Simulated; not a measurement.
# C14H16Cr: results and run times by method

C14H16Cr has 31 atoms, and is taken here with a charge of +1 and with spin multiplicity 2. A run at the RPA@PBE/def2-TZVP level (575 basis functions) needed 8.5 s, on one NVIDIA H100 GPU and 2 threads of an AMD EPYC 7R13 (Zen 3), building on an earlier run.

Neighbour distances: Cr–C 2.14 to 2.17 Å, C–C 1.43 to 1.50 Å, C–H 1.10 to 1.11 Å. Single points, run with an electronic-structure code. Settings: unrestricted; no search from other starts. Each one ran with one NVIDIA H100 GPU and 2 threads of an AMD EPYC 7R13 (Zen 3).

| Method | Basis | Energy (hartree) | Correlation energy (hartree) | Wall time | Notes |
| --- | --- | --- | --- | --- | --- |
| PBE-D4 | def2-TZVP (575 functions) | −1586.75137 | – | 4.8 s | density fitting; started from an earlier run; also forces |
| r²SCAN-D4 | def2-TZVP (575 functions) | −1587.32123 | – | 7.0 s | density fitting; started from an earlier run; also forces |
| HF | 6-31G (185 functions) | −1582.15485 | – | 2.3 s |  |
| B3LYP-D4 | 6-31G (185 functions) | −1587.27020 | – | 3.1 s |  |
| HSE06-D4 | def2-TZVP (575 functions) | −1586.74864 | – | 4.9 s | density fitting; started from an earlier run |
| PBE0-D4 | def2-TZVP (575 functions) | −1586.79036 | – | 4.3 s | density fitting; started from an earlier run |
| MP2 | def2-TZVP (575 functions) | −1585.46883 | −2.80444 | 7.5 s | 19 frozen orbitals; started from an earlier run |
| RPA@PBE | def2-TZVP (575 functions) | −1586.80324 | −4.35540 | 8.5 s | 19 frozen orbitals; started from an earlier run |

No ratio to PBE-D4/def2-TZVP is drawn for the higher levels, because of different settings or a start from an earlier run. ⟨S²⟩ of the unrestricted determinant reaches 1.52, against 0.75 for a pure spin state.

The RPA@PBE/def2-TZVP run was launched with `dft run in.yaml --threads 2 --pin off --events-out ev --progress --plain --max-ram 22528MiB --backend cuda --devices 0, --max-vram 18GiB`.

Each time is the wall time of a single run on a shared host, where other jobs can slow it. Other jobs may have used the GPU too. The program was a development build of December 2026, and later builds may differ in speed. Results belong to these settings; their convergence is not shown here.
